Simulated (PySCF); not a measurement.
# The cost of calculations on VSCl2F

The system is VSCl2F in a periodic box. A run at the G₀W₀@PBE0 level (5 atoms, 1×1×1 k mesh) finished in 43 s in PySCF, on 2 threads of an Intel Xeon at 2.7 GHz, building on an earlier run. Every run below took under five minutes.

Cell: 5 atoms, edges of 13.000, 13.000 and 12.000 Å, angles of 90°. Single points, run with PySCF 2.14.0. Settings: Gaussian basis def2-svp (all-electron); a 1×1×1 k mesh; no spin polarisation; integrals read from an earlier run. Each one ran with 2 threads of an Intel Xeon at 2.7 GHz.
- RPA@PBE (21 frozen bands; time includes a second solve with a finite-size correction): 69 s; correlation energy −8.293 eV/atom
- G₀W₀@PBE0 (21 frozen bands): 43 s; gap 7.87 eV

No ratio is drawn from the two times, because of a start from an earlier run. The 7.87 eV of G₀W₀@PBE0 is a quasiparticle gap; its starting point has 4.41 eV.

The G₀W₀@PBE0 run was launched with `OMP_NUM_THREADS=2 python -u run.py > log`.

Each time is the wall time of a single run on a shared host, where other jobs can slow it. Gaps lie between the cell's highest filled and lowest empty level on the k mesh. Results belong to these settings; their convergence is not shown here.
